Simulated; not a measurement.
# InSb: results and run times by method

The system is a crystal of composition InSb. A run at the HSE06 level (4 atoms, 4×4×6 k mesh) finished in 9.7 min, on 1 thread of an Intel Xeon at 2.5 GHz (Skylake/Cascade Lake). Every run below took under ten minutes.

Cell: 4 atoms, space group Pmmn, edges of 5.920, 5.938 and 3.222 Å, angles of 90°, 28.32 Å³ per atom. Single points with forces and stress, run with an electronic-structure code. Settings: a 4×4×6 k mesh; no spin polarisation.
- PBE (plane waves to 420 eV with PAW): 7.1 s on 1 thread of an Intel Xeon at 2.7 GHz; no gap, pressure 0.4 GPa, largest force 0.011 eV/Å
- r²SCAN (plane waves to 500 eV with PAW): 5.0 s on 1 thread of an AMD EPYC 9R45 (Zen 5); no gap, pressure −0.9 GPa, largest force 0.170 eV/Å
- HSE06 (plane waves to 420 eV with PAW): 9.7 min on 1 thread of an Intel Xeon at 2.5 GHz (Skylake/Cascade Lake); no gap, pressure −1.3 GPa, largest force 0.074 eV/Å

No ratio to PBE is drawn for r²SCAN or HSE06, since the runs differ in hardware or settings.

The starting cell is the same as above. Relaxations of cell and atoms, run with an electronic-structure code. Settings: an 8×8×14 k mesh; no spin polarisation.
- PBE (plane waves to 420 eV with PAW; also fields on a grid): 1.9 min on 2 threads of an AMD EPYC 7R43 (Zen 3); relaxed volume 28.45 Å³/atom, no gap
- r²SCAN (plane waves to 500 eV with PAW): 2.7 min on 1 thread of an AMD EPYC 9R45 (Zen 5); relaxed volume 27.96 Å³/atom, no gap

No cost ratio is given, since the runs differ in hardware and settings.

The HSE06 run was launched with `dft run input.yaml --threads 1 --pin off --max-ram 2560MiB --backend cpu --events-out ev --progress --plain --runs-dir out`.

Each time is the wall time of a single run on a host shared with other jobs, which makes it rough. The program was a development build of December 2026, and later builds may differ in speed. The results hold for the settings shown, and need not be converged.
